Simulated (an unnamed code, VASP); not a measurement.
The cost of calculations on La2AsN

The system is a crystal of composition La2AsN. A run at the HSE06 level (4 atoms, 4×4×2 k mesh) finished in 28 min in VASP, with 1 MPI rank on an Intel Xeon.

Cell: 4 atoms, space group P4/mmm, edges of 4.117, 4.117 and 5.839 Å, angles of 90°, 24.74 Å³ per atom. Single points with forces and stress, computed with VASP 6.6.1. Settings: no spin polarisation.

Method  Basis                    k mesh  Gap (eV)  Pressure (GPa)  Wall time  Hardware                                                 Notes
PBE     PAW (As, La, N), 600 eV  4×4×4   none      −0.3            43 s       1 MPI rank, Intel Xeon
r²SCAN  PAW (As, La, N), 660 eV  4×4×4   0.03      0.0             6.8 min    1 MPI rank, Intel Xeon Platinum 8481C (Sapphire Rapids)
HSE06   PAW (As, La, N), 520 eV  4×4×2   0.13      −0.5            28 min     1 MPI rank, Intel Xeon                                   also fields on a grid

No ratio to PBE is drawn for r²SCAN or HSE06, since the runs differ in hardware or settings. The times of r²SCAN and HSE06 include a first step with PBE, which took 94 s and 27 s.

Starting cell: 4 atoms, space group P4/mmm, edges of 4.115, 4.115 and 5.842 Å, angles of 90°, 24.73 Å³ per atom. Relaxation of cell and atoms, run with the unnamed code. Settings: plane waves to 500 eV with PAW; a 6×6×4 k mesh; no spin polarisation; r²SCAN. Result: relaxed volume 24.74 Å³/atom, gap 0.03 eV.

Each step of the HSE06 run was launched with:
    mpirun -np 1 vasp_std > vasp.out

Times are wall-clock times, each measured once on a shared host, where other jobs can slow it. The unnamed code was a development build of December 2026. Gaps are read on the k mesh, which can miss the band edges. Results belong to these settings; their convergence is not shown here.
